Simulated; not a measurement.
Timings for ZnSi23O48: PBEsol and HSE06

The system is a supercell of composition ZnSi23O48 with a charge of +1 per cell. A run at the HSE06 level (72 atoms, 1×1×1 shifted k mesh) needed 88 s, on one NVIDIA GB300 GPU and 8 threads of an Arm Neoverse V2.

Cell: 72 atoms, edges of 9.902, 9.902 and 10.886 Å, angles of 90°, 90° and 120°, 12.84 Å³ per atom. Single point with forces, populations and analysis of states, computed with an electronic-structure code. Settings: plane waves to 420 eV with PAW; a 1×1×1 shifted k mesh; spin-polarised; symmetry off. HSE06 took 88 s on one NVIDIA GB300 GPU and 8 threads of an Arm Neoverse V2. Result: gap 0.68 eV, largest force 2.387 eV/Å, net moment 3.00 μB.

The forces show that the atoms are well away from equilibrium.

Starting cell: 72 atoms, edges of 9.902, 9.902 and 10.886 Å, angles of 90°, 90° and 120°, 12.84 Å³ per atom. Its atoms' positions may differ from those above. Relaxation of the atoms, computed with an electronic-structure code. Further output: populations. Settings: plane waves to 420 eV with PAW; a 1×1×1 shifted k mesh; spin-polarised; symmetry off. PBEsol took 16 s on one NVIDIA GB300 GPU and 8 threads of an Arm Neoverse V2. Result: gap 0.05 eV, net moment 3.00 μB.

The HSE06 run was launched with:
    dft run in.yaml --threads 8 --pin off --max-ram 118750MiB --runs-dir r --events-out ev --progress --plain --backend cuda --devices 0,

Each time is the wall time of a single run on a shared host, where other jobs can slow it. Other jobs may have used the GPU too. The times of the program are those of a development build of December 2026. With spin, its times can include a search for a lower state. Gaps lie between the cell's highest filled and lowest empty level on the k mesh. The 1×1×1 mesh is coarse, and a denser one would cost more. Results belong to these settings; their convergence is not shown here.
